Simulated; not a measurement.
# Cd2Se at 3 levels of theory: results, times and hardware

Cd2Se has 3 atoms, and is taken here with a charge of −1 and with spin multiplicity 2. A run at the PBE0-D4/def2-TZVPD level (137 basis functions) took 3.7 s, on 4 threads of an Arm Neoverse V2. Every run below took under ten seconds.

Neighbour distances: Cd–Se 2.53 Å. Single points, computed with an electronic-structure code. Settings: def2-TZVPD (137 functions); unrestricted; core potential. Each one ran with 4 threads of an Arm Neoverse V2.

| Method | Energy (hartree) | Wall time | Notes |
| --- | --- | --- | --- |
| PBE-D4 | −2736.85202 | 2.1 s | no search from other starts; started from an earlier run |
| r²SCAN-D4 | −2737.29928 | 6.5 s | no search from other starts; started from an earlier run |
| PBE0-D4 | −2736.89848 | 3.7 s |  |

No ratio to PBE-D4 is drawn for r²SCAN-D4 or PBE0-D4, because of different settings or a start from an earlier run. The highest filled level lies above zero in at least one run, where the extra charge is then held only by the finite basis.

The PBE0-D4 run was launched with `dft run in.yaml --threads 4 --pin off --events-out ev --progress --plain --max-ram 3916MiB`.

Each time is the wall time of a single run on a shared host, where other jobs can slow it. The times of the program are those of a development build of December 2026. Unless noted, its times include a search for a lower state from other starts. The results hold for the settings shown, and need not be converged.
